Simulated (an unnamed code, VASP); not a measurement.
# How long does r²SCAN take for WCuN2?

The system is a crystal of composition WCuN2. A run at the r²SCAN level (4 atoms, 6×6×6 k mesh) finished in 20 min in VASP, with 1 MPI rank on an AMD EPYC (Zen 5).

Starting cell: 4 atoms, space group R-3m, edges of 5.052 Å, angles of 34.6°, 9.28 Å³ per atom. Relaxation of cell and atoms, run with the unnamed code. Settings: plane waves to 420 eV with PAW; a 6×6×6 k mesh; no spin polarisation; PBE-D3(BJ). Result: relaxed volume 10.14 Å³/atom, no gap.

Another cell: 4 atoms, space group R-3m, edges of 6.001 Å, angles of 30°, 11.93 Å³ per atom. Single point with forces, stress, populations and fields on a grid, run with VASP 6.6.1. Settings: plane waves to 660 eV with PAW (Cu, N, W_sv); a 6×6×6 k mesh; spin-polarised. r²SCAN took 20 min with 1 MPI rank on an AMD EPYC (Zen 5). Result: no gap, pressure −0.6 GPa, largest force 0.305 eV/Å.

The time of r²SCAN includes a first step with PBE, which took 4.8 min.

Each step of the r²SCAN run was launched with `mpirun -np 1 vasp_std > vasp.out`.

Times are wall-clock times, each measured once on a shared host, where other jobs can slow it. The results hold for the settings shown, and need not be converged.
